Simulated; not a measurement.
# How long does CCSD(T) take for BGeH3F2?

BGeH3F2 (SMILES F[BH][GeH2][F]) has 7 atoms, and is taken here as neutral and with spin multiplicity 1. A run at the CCSD(T)/def2-TZVPP level (183 basis functions) finished in 1.7 min, on 2 threads of an Arm Neoverse V1. Every run below took under five minutes.

Neighbour distances include: Ge–F 1.75 Å, B–Ge 2.08 Å, B–F 1.31 Å, Ge–H 1.54 Å. Single points, run with an electronic-structure code. Each run used 2 threads of an Arm Neoverse V1.

| Method | Basis | Energy (hartree) | Correlation energy (hartree) | HOMO–LUMO gap (eV) | Dipole (D) | Wall time | Notes |
| --- | --- | --- | --- | --- | --- | --- | --- |
| BLYP-D4 | def2-TZVPP (183 functions) | −2303.54008 | – | 4.08 | – | 2.3 s |  |
| revPBE-D4 | def2-TZVPP (183 functions) | −2303.27645 | – | 4.08 | – | 2.3 s |  |
| B97M-V | def2-TZVPP (183 functions) | −2303.05682 | – | 4.65 | – | 13 s |  |
| r²SCAN-D4 | def2-TZVPP (183 functions) | −2303.39622 | – | 4.64 | 2.53 | 5.5 s | also forces |
| HSE06-D4 | def2-TZVPP (183 functions) | −2303.00641 | – | 5.57 | – | 3.6 s |  |
| PBE0-D4 | def2-TZVPP (183 functions) | −2303.01616 | – | 6.36 | – | 3.3 s |  |
| r²SCANh-D4 | def2-TZVPP (183 functions) | −2303.37675 | – | 5.48 | – | 5.5 s |  |
| PBE-QIDH | def2-TZVPP (183 functions) | −2302.66033 | – | – | – | 6.0 s | 12 frozen orbitals |
| MP2 | def2-QZVPP (350 functions) | −2302.06816 | −1.16889 | – | – | 20 s | 12 frozen orbitals |
| RPA@PBE | def2-TZVPP (183 functions) | −2302.10946 | −1.33063 | – | – | 5.0 s | 12 frozen orbitals |
| CCSD(T) | def2-TZVPP (183 functions) | −2301.74175 | −0.89527 | – | – | 1.7 min | 12 frozen orbitals |

At the same numerical settings on the same kind of machine, PBE-QIDH/def2-TZVPP took about 2.6 times as long as BLYP-D4/def2-TZVPP, RPA@PBE/def2-TZVPP about 2.1 times and CCSD(T)/def2-TZVPP about 44 times. No ratio to BLYP-D4/def2-TZVPP is drawn for r²SCAN-D4/def2-TZVPP or MP2/def2-QZVPP, since the runs differ in settings.

The CCSD(T)/def2-TZVPP run was launched with `dft run in.yaml --threads 2 --pin off --events-out ev --progress --plain --max-ram 4352MiB`.

Each time is the wall time of a single run on a shared host, where other jobs can slow it. The program was a development build of December 2026, and later builds may differ in speed. Unless noted, its times include a search for a lower state from other starts. The results hold for the settings shown, and need not be converged.
